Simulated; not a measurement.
C4H10BN at 2 levels of theory: results, times and hardware

C4H10BN (SMILES C=C(C)CBN) has 16 atoms, and is taken here as neutral and with spin multiplicity 1. A run at the r²SCAN-D4/def2-SVP level (134 basis functions) needed 1.6 s, on 4 threads of an Arm Neoverse V1. Every run below took under ten seconds.

Neighbour distances include: C–C 1.32 to 1.50 Å, B–N 1.38 Å, B–C 1.60 Å, N–H 1.01 Å. Single points, computed with an electronic-structure code. Hardware for each run: 4 threads of an Arm Neoverse V1.

Method     Basis                     Energy (hartree)  Wall time  Notes
r²SCAN-D4  def2-SVP (134 functions)  −237.74725        1.6 s      no search from other starts
HF         STO-3G (40 functions)     −233.57545        0.14 s

No cost ratio is given, since the runs differ in settings.

The r²SCAN-D4/def2-SVP run was launched with:
    dft run input.yaml --threads 4 --pin off --max-ram 7830MiB --events-out events.jsonl --progress --plain --runs-dir runs

Each time is the wall time of a single run on a shared host, where other jobs can slow it. The program was a development build of December 2026, and later builds may differ in speed. Unless noted, its times include a search for a lower state from other starts. The results hold for the settings shown, and need not be converged.
